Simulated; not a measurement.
# Si27C26Te at 3 levels of theory: results, times and hardware

The system is a supercell of composition Si27C26Te with a charge of +2 per cell. A run at the HSE06 level (54 atoms, 1×1×1 shifted k mesh) finished in 24 s, on 8 threads of an Intel Xeon 6975P-C (Granite Rapids), building on an earlier run. Every run below took under a minute.

Cell: 54 atoms, edges of 9.291 Å, angles of 60°, 10.50 Å³ per atom. Single points with forces, run with an electronic-structure code. Settings: no spin polarisation. Each one ran with 8 threads of an Intel Xeon 6975P-C (Granite Rapids).

| Method | Basis | k mesh | Gap (eV) | Largest force (eV/Å) | Wall time | Notes |
| --- | --- | --- | --- | --- | --- | --- |
| PBE | PAW (an earlier set), 420 eV | 2×2×2 shifted | 1.56 | 0.013 | 4.4 s | started from an earlier run; also populations and analysis of states |
| r²SCAN | PAW (an earlier set), 500 eV | 2×2×2 shifted | 1.90 | 0.295 | 11 s |  |
| HSE06 | PAW (an earlier set), 420 eV | 1×1×1 shifted | – | 0.456 | 24 s | started from an earlier run; also populations and analysis of states |

No ratio to PBE is drawn for r²SCAN or HSE06, since the runs differ in settings. At one k point in this cell, the results of HSE06 may be off.

The HSE06 run was launched with `dft run input.yaml --threads 8 --pin off --max-ram 18841MiB --backend cpu --events-out ev --progress --plain --runs-dir out`.

Times are wall-clock times, each measured once on a host shared with other jobs, which makes it rough. The program was a development build of December 2026, and later builds may differ in speed. Gaps lie between the cell's highest filled and lowest empty level on the k mesh. The 1×1×1 mesh is coarse, and a denser one would cost more. Results belong to these settings; their convergence is not shown here.
